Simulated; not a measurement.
# The cost of calculations on CH5AlCl2O

CH5AlCl2O (SMILES C[OH+][AlH-]([Cl])[Cl]) has 10 atoms, and is taken here as neutral and with spin multiplicity 1. A run at the CCSD(T)/def2-SVP level (107 basis functions) needed 7.8 s, on 2 threads of an Arm Neoverse V1.

Neighbour distances include: Al–Cl 2.13 to 2.14 Å, Al–O 1.96 Å, C–O 1.43 Å, Al–H 1.57 Å. Single points, run with an electronic-structure code. Each one ran with 2 threads of an Arm Neoverse V1.
- MP2 (def2-TZVPP, 258 functions; 17 frozen orbitals): 6.6 s; energy −1277.69879 hartree, correlation energy −0.88278 hartree
- CCSD(T) (def2-SVP, 107 functions; 17 frozen orbitals): 7.8 s; energy −1277.01705 hartree, correlation energy −0.73465 hartree

No cost ratio is given, since the runs differ in settings.

Another geometry was used too. Neighbour distances include: Al–Cl 2.05 to 2.06 Å, Al–O 1.95 Å, C–O 1.42 Å, Al–H 1.53 Å. Single point, run with an electronic-structure code. Settings: def2-SVP (107 functions); no search from other starts. r²SCAN-D4 took 2.0 s on 2 threads of an Arm Neoverse V1. Result: energy −1278.72559 hartree, HOMO–LUMO gap 6.76 eV.

The CCSD(T)/def2-SVP run was launched with `dft run input.yaml --threads 2 --pin off --max-ram 5220MiB --events-out events.jsonl --progress --plain --runs-dir runs`.

Each time is the wall time of a single run on a shared host, where other jobs can slow it. The program was a development build of December 2026, and later builds may differ in speed. Unless noted, its times include a search for a lower state from other starts. Results belong to these settings; their convergence is not shown here.
